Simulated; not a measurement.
# Al15P15H34 at 2 levels of theory: results, times and hardware

Al15P15H34 has 64 atoms, and is taken here with a charge of +1 and with spin multiplicity 2. A run at the PBE0-D4/def2-SVP level (710 basis functions) took 30 s, on one NVIDIA H100 GPU and 4 threads of an AMD EPYC 7R13 (Zen 3). Every run below took under a minute.

Neighbour distances: Al–P 2.31 to 2.44 Å, P–H 1.43 to 1.44 Å, Al–H 1.59 to 1.62 Å. Single points, computed with an electronic-structure code. Settings: def2-SVP (710 functions); unrestricted; no search from other starts; density fitting. Each run used one NVIDIA H100 GPU and 4 threads of an AMD EPYC 7R13 (Zen 3).
- PBE-D4 (started from an earlier run): 13 s; energy −8770.82705 hartree
- PBE0-D4: 30 s; energy −8771.69261 hartree

No ratio is drawn from the two times, since the runs differ in settings.

The PBE0-D4 run was launched with `dft run in.yaml --threads 4 --pin off --events-out ev --progress --plain --max-ram 66560MiB --backend cuda --devices 0, --max-vram 37GiB`.

Times are wall-clock times, each measured once on a shared host, where other jobs can slow it. Other jobs may have used the GPU too. The times of the program are those of a development build of December 2026. Results belong to these settings; their convergence is not shown here.
